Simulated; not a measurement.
# The cost of calculations on HfHO

HfHO has 3 atoms, and is taken here with a charge of +1 and with spin multiplicity 3, which need not be its ground state. A run at the CCSD(T)/def2-QZVPP level (168 basis functions) finished in 46 s, on one NVIDIA H100 GPU and 2 threads of an AMD EPYC 7R13 (Zen 3). Every run below took under five minutes.

Neighbour distances: Hf–O 1.84 Å, Hf–H 1.95 Å. Single points, computed with an electronic-structure code. Settings: unrestricted; core potential.

| Method | Basis | Energy (hartree) | Correlation energy (hartree) | Wall time | Hardware | Notes |
| --- | --- | --- | --- | --- | --- | --- |
| BLYP | def2-QZVPP (168 functions) | −123.46851 | – | 29 s | 1 × NVIDIA H100 + 2 threads, AMD EPYC 7R13 (Zen 3) |  |
| PBE | def2-QZVPP (168 functions) | −123.42731 | – | 19 s | 1 × NVIDIA H100 + 2 threads, AMD EPYC 7R13 (Zen 3) |  |
| B97M-V | def2-QZVPP (168 functions) | −123.45629 | – | 60 s | 1 × NVIDIA H100 + 2 threads, AMD EPYC 7R13 (Zen 3) |  |
| r²SCAN | def2-QZVPP (168 functions) | −123.46453 | – | 38 s | 1 × NVIDIA H100 + 2 threads, AMD EPYC 7R13 (Zen 3) |  |
| HF | def2-QZVPP (168 functions) | −122.61100 | – | 23 s | 1 thread, AMD EPYC 7R13 (Zen 3) |  |
| B3LYP | def2-QZVPP (168 functions) | −123.49375 | – | 30 s | 1 × NVIDIA H100 + 2 threads, AMD EPYC 7R13 (Zen 3) |  |
| PBE0 | def2-QZVPP (168 functions) | −123.37483 | – | 28 s | 1 × NVIDIA H100 + 2 threads, AMD EPYC 7R13 (Zen 3) |  |
| ωB97M-V | def2-QZVPP (168 functions) | −123.35620 | – | 16 s | 1 × NVIDIA H100 + 2 threads, AMD EPYC 7R13 (Zen 3) |  |
| B2PLYP | def2-QZVPP (168 functions) | −123.25776 | – | 17 s | 1 × NVIDIA H100 + 2 threads, AMD EPYC 7R13 (Zen 3) | 5 frozen orbitals |
| RPA@PBE | def2-SVP (51 functions) | −122.86969 | −0.45746 | 15 s | 1 thread, Arm Neoverse V1 | 5 frozen orbitals |
| CCSD(T) | def2-QZVPP (168 functions) | −122.93374 | −0.32274 | 46 s | 1 × NVIDIA H100 + 2 threads, AMD EPYC 7R13 (Zen 3) | 5 frozen orbitals |

No ratio to PBE/def2-QZVPP is drawn for the higher levels, because of different hardware or settings or searches for a lower state. The T1 diagnostic reaches 0.098, so coupled cluster is less dependable here than usual. A busy host probably lengthened several of these runs.

The CCSD(T)/def2-QZVPP run was launched with `dft run in.yaml --threads 2 --pin off --events-out ev --progress --plain --max-ram 24576MiB --backend cuda --devices 0, --max-vram 18GiB`.

Times are wall-clock times, each measured once on a host shared with other jobs, which makes it rough. Other jobs may have used the GPU too. The times of the program are those of a development build of December 2026. Unless noted, its times include a search for a lower state from other starts. The results hold for the settings shown, and need not be converged.
